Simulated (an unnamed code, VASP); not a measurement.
# GaAlN2 at 4 levels of theory: results, times and hardware

The system is a crystal of composition GaAlN2. A run at the HSE06 level (8 atoms, 6×4×4 k mesh) took 2.3 min in the unnamed code, on 4 threads of an Arm Neoverse V1.

Cell: 8 atoms, space group Pmc2_1, edges of 3.145, 5.438 and 5.092 Å, angles of 90°, 10.89 Å³ per atom. Single points with forces, stress and bands on a path, computed with the unnamed code. Settings: no spin polarisation. Each run used 4 threads of an Arm Neoverse V1.
- PBE (plane waves to 420 eV with PAW; 8×6×6 mesh): 12 s; gap 3.05 eV, pressure 5.4 GPa, largest force 0.084 eV/Å
- r²SCAN (plane waves to 500 eV with PAW; 8×6×6 mesh): 17 s; gap 3.56 eV, pressure 0.0 GPa, largest force 0.001 eV/Å
- HSE06 (plane waves to 420 eV with PAW; 6×4×4 mesh): 2.3 min; gap 4.37 eV, pressure −0.4 GPa, largest force 0.035 eV/Å
- PBE0 (plane waves to 420 eV with PAW; 6×4×4 mesh; also fields on a grid): 2.0 min; gap 5.08 eV, pressure −0.5 GPa, largest force 0.034 eV/Å

No ratio to PBE is drawn for r²SCAN, HSE06 or PBE0, since the runs differ in settings.

Starting cell: 8 atoms, space group Pmc2_1, edges of 3.174, 5.487 and 5.142 Å, angles of 90°, 11.20 Å³ per atom. Relaxation of cell and atoms, run with VASP 6.6.1. Settings: plane waves to 660 eV with PAW (Al, Ga_d, N); an 8×4×4 k mesh; no spin polarisation; r²SCAN. Result: relaxed volume 10.91 Å³/atom, gap 3.56 eV.

r²SCAN includes a first relaxation with PBE.

The HSE06 run was launched with `dft run input.yaml --threads 4 --pin off --max-ram 6451MiB --backend cpu --events-out ev --progress --plain --runs-dir out`.

Times are wall-clock times, each measured once on a shared host, where other jobs can slow it. The times of the unnamed code are those of a development build of December 2026. Gaps are read on the k mesh, which can miss the band edges. Results belong to these settings; their convergence is not shown here.
